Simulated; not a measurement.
# AlB2H2ClF: results and run times by method

AlB2H2ClF has 7 atoms, and is taken here with a charge of +1 and with spin multiplicity 1. A run at the r²SCAN-D4/def2-SVP level (88 basis functions) took 5.4 s, on 1 thread of an AMD EPYC (Zen 3). Every run below took under ten seconds.

Neighbour distances include: Al–Cl 2.31 Å, Al–F 1.63 Å, B–Cl 1.74 Å, Al–B 2.02 Å. Single points, computed with an electronic-structure code. Hardware for each run: 1 thread of an AMD EPYC (Zen 3).

| Method | Basis | Energy (hartree) | HOMO–LUMO gap (eV) | Wall time | Notes |
| --- | --- | --- | --- | --- | --- |
| r²SCAN-D4 | def2-SVP (88 functions) | −852.65305 | 3.78 | 5.4 s | no search from other starts |
| HF | STO-3G (35 functions) | −841.40149 | – | 0.49 s |  |

No ratio is drawn from the two times, since the runs differ in settings.

The r²SCAN-D4/def2-SVP run was launched with `dft run input.yaml --threads 1 --pin off --max-ram 2610MiB --events-out events.jsonl --progress --plain --runs-dir runs`.

Each time is the wall time of a single run on a host shared with other jobs, which makes it rough. The times of the program are those of a development build of December 2026. Unless noted, its times include a search for a lower state from other starts. Results belong to these settings; their convergence is not shown here.
